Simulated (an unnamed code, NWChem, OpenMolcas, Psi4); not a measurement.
# Timings for CH3NaS: PBE, CCSD(T) and more

CH3NaS (SMILES C[S][Na]) has 6 atoms, and is taken here as neutral and with spin multiplicity 1. A run at the CCSD(T)/def2-SVPD level (89 basis functions) took 33 s in the unnamed code, on 1 thread of an Arm Neoverse N1.

Neighbour distances: Na–S 2.48 Å, C–S 1.82 Å, C–H 1.09 Å. Single points, run with the unnamed code. Settings: def2-SVPD (89 functions). Hardware for each run: 1 thread of an Arm Neoverse N1.

| Method | Energy (hartree) | Correlation energy (hartree) | HOMO–LUMO gap (eV) | Wall time | Notes |
| --- | --- | --- | --- | --- | --- |
| PBE | −599.86531 | – | 1.60 | 9.9 s |  |
| revPBE | −600.08708 | – | 1.56 | 11 s |  |
| r²SCAN | −600.12897 | – | 2.24 | 22 s |  |
| HF | −598.81502 | – | 6.84 | 3.6 s |  |
| B3LYP | −600.24573 | – | 2.69 | 15 s |  |
| PBE0 | −599.92191 | – | 3.15 | 14 s |  |
| ωB97M-V | −600.14896 | – | 6.01 | 2.2 min |  |
| B2PLYP | −599.90851 | – | – | 22 s | 7 frozen orbitals |
| MP2 | −599.12181 | −0.30680 | – | 4.2 s | 7 frozen orbitals |
| RPA@PBE | −599.31458 | −0.52092 | – | 20 s | 7 frozen orbitals |
| CCSD(T) | −599.16250 | −0.34748 | – | 33 s | 7 frozen orbitals |

On like hardware and at like settings, ωB97M-V took about 13 times as long as PBE, B2PLYP about 2.2 times and RPA@PBE about 2.0 times. No ratio to PBE is drawn for r²SCAN, MP2 or CCSD(T), since the runs differ in settings. MP2 gives 88 % of the correlation energy of CCSD(T).

The geometry is the same as above. Single points, computed with Psi4 1.11.

| Method | Basis | Energy (hartree) | Correlation energy (hartree) | HOMO–LUMO gap (eV) | Dipole (D) | Hardware | Notes |
| --- | --- | --- | --- | --- | --- | --- | --- |
| SVWN5 | 6-31G (41 functions) | −597.75607 | – | 1.43 | 7.19 | 1 thread, Intel Xeon 6975P-C (Granite Rapids) |  |
| TPSS | def2-SVPD (89 functions) | −600.26049 | – | 1.77 | 7.81 | 1 thread, Intel Xeon Platinum 8259CL (Cascade Lake) | also forces |
| HF | def2-SVPD (89 functions) | −598.81502 | – | 6.84 | 8.91 | 1 thread, Intel Xeon Platinum 8259CL (Cascade Lake) |  |
| B3LYP | 6-31G* (56 functions) | −600.41561 | – | 2.52 | 7.38 | 1 thread, Intel Xeon 6975P-C (Granite Rapids) |  |
| DSD-PBEP86 | pcSseg-1 (72 functions) | −601.76172 | – | – | – | 1 thread, Intel Xeon 6975P-C (Granite Rapids) | no frozen orbitals; unrestricted; ZORA; density fitting; density fitting for correlation |
| MP2 | def2-SVPD (89 functions) | −599.12181 | −0.30680 | – | – | 1 thread, Intel Xeon Platinum 8259CL (Cascade Lake) | 7 frozen orbitals |
| CCSD | def2-SVPD (89 functions) | −599.15094 | −0.33592 | – | – | 1 thread, Intel Xeon Platinum 8259CL (Cascade Lake) | 7 frozen orbitals |

MP2/def2-SVPD gives 91 % of the correlation energy of CCSD/def2-SVPD.

The geometry is the same as above. Single points, computed with NWChem 7.3.0.

| Method | Basis | Energy (hartree) | Correlation energy (hartree) | HOMO–LUMO gap (eV) | Dipole (D) | Hardware | Notes |
| --- | --- | --- | --- | --- | --- | --- | --- |
| BLYP-D2 | def2-SVPD (89 functions) | −600.18539 | – | – | 7.23 | 1 thread, Intel Xeon Platinum 8488C (Sapphire Rapids) |  |
| r²SCAN | 6-311+G** (100 functions) | −600.34532 | – | – | 8.22 | 1 thread, Intel Xeon Platinum 8488C (Sapphire Rapids) |  |
| HF | def2-TZVP (118 functions) | −599.04423 | – | 6.86 | 8.65 | 1 thread, Intel Xeon 6975P-C (Granite Rapids) | also forces |
| B3LYP | 6-31G* (59 functions) | −600.41922 | – | 2.51 | 7.39 | 1 thread, AMD EPYC 9R45 (Zen 5) | Cartesian functions; also forces |
| B2PLYP | pcseg-2 (125 functions) | −600.16805 | – | – | – | 1 thread, Intel Xeon 6975P-C (Granite Rapids) | 7 frozen orbitals |
| MP2 | def2-TZVP (118 functions) | −599.56403 | −0.51979 | – | – | 1 thread, Intel Xeon Platinum 8488C (Sapphire Rapids) | 7 frozen orbitals |

No ratio to BLYP-D2/def2-SVPD is drawn for the higher levels, since the runs differ in hardware or settings.

The geometry is the same as above. Single points, run with OpenMolcas 26.06. Each one ran with 1 thread of an Arm Neoverse V1.

| Method | Basis | Energy (hartree) | Correlation energy (hartree) | HOMO–LUMO gap (eV) | Dipole (D) | Notes |
| --- | --- | --- | --- | --- | --- | --- |
| SVWN5 | 6-31G (41 functions) | −597.75607 | – | 1.43 | 7.19 | also forces |
| HF | def2-SVP (62 functions) | −598.80336 | – | 6.85 | 8.54 | also forces |
| PBE0 | def2-SVP (62 functions) | −599.90998 | – | 2.99 | 7.54 | also forces |
| B2PLYP | pcseg-2 (125 functions) | −600.16805 | – | – | – | 7 frozen orbitals |
| MP2 | MINI (23 functions) | −595.76522 | −0.06258 | – | – | 7 frozen orbitals; also forces |

The CCSD(T)/def2-SVPD run was launched with `dft run input.yaml --threads 1 --pin off --max-ram 2610MiB --events-out events.jsonl --progress --plain --runs-dir runs`.

Times are wall-clock times, each measured once on a host shared with other jobs, which makes it rough. The unnamed code was a development build of December 2026, and later builds may differ in speed. Unless noted, its times include a search for a lower state from other starts. The results hold for the settings shown, and need not be converged.
